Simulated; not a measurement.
# The cost of calculations on CdAl15N15

The system is a supercell of composition CdAl15N15. A run at the HSE06 level (31 atoms, 1×1×1 shifted k mesh) needed 18 s, on one NVIDIA H100 GPU and 2 threads of an AMD EPYC 7R13 (Zen 3), building on an earlier run. Every run below took under a minute.

Cell: 31 atoms, edges of 6.260, 6.260 and 10.036 Å, angles of 90°, 90° and 120°, 10.99 Å³ per atom. Single points with forces, computed with an electronic-structure code. Settings: a 1×1×1 shifted k mesh; no spin polarisation. Each one ran with one NVIDIA H100 GPU and 2 threads of an AMD EPYC 7R13 (Zen 3).
- PBE (plane waves to 550 eV with PAW): 12 s; gap 3.13 eV, largest force 0.012 eV/Å
- r²SCAN (plane waves to 500 eV with PAW): 17 s; gap 3.54 eV, largest force 0.185 eV/Å
- HSE06 (plane waves to 420 eV with PAW; started from an earlier run; also populations and analysis of states): 18 s; gap 4.17 eV, largest force 0.340 eV/Å

No ratio to PBE is drawn for r²SCAN or HSE06, since the runs differ in settings. At one k point in this cell, the results of HSE06 may be off.

Times are wall-clock times, each measured once on a shared host, where other jobs can slow it. Other jobs may have used the GPU too. The program was a development build of December 2026, and later builds may differ in speed. Gaps lie between the cell's highest filled and lowest empty level on the k mesh. The 1×1×1 mesh is coarse, and a denser one would cost more. The results hold for the settings shown, and need not be converged.
